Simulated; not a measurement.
# The cost of calculations on Sn3O2

The system is a crystal of composition Sn3O2. A relaxation of cell and atoms at the r²SCAN level (5 atoms, 6×6×4 k mesh) finished in 9.3 min, on 1 thread of an Intel Xeon Platinum 8259CL (Cascade Lake). Every run below took under ten minutes.

Starting cell: 5 atoms, space group P-3m1, edges of 4.060, 4.060 and 6.317 Å, angles of 90°, 90° and 120°, 18.04 Å³ per atom. Relaxations of cell and atoms, computed with an electronic-structure code. Settings: a 6×6×4 k mesh; no spin polarisation.

| Method | Basis | Relaxed volume (Å³/atom) | Gap (eV) | Wall time | Hardware |
| --- | --- | --- | --- | --- | --- |
| PBE | PAW, 420 eV | 20.35 | none | 1.8 min | 1 thread, Intel Xeon Platinum 8375C (Ice Lake) |
| r²SCAN | PAW, 500 eV | 21.94 | none | 9.3 min | 1 thread, Intel Xeon Platinum 8259CL (Cascade Lake) |

No cost ratio is given, since the runs differ in hardware and settings.

The r²SCAN run was launched with `dft run input.yaml --threads 1 --pin off --max-ram 2560MiB --backend cpu --events-out ev --progress --plain --runs-dir out`.

Each time is the wall time of a single run on a shared host, where other jobs can slow it. The program was a development build of December 2026, and later builds may differ in speed. The results hold for the settings shown, and need not be converged.
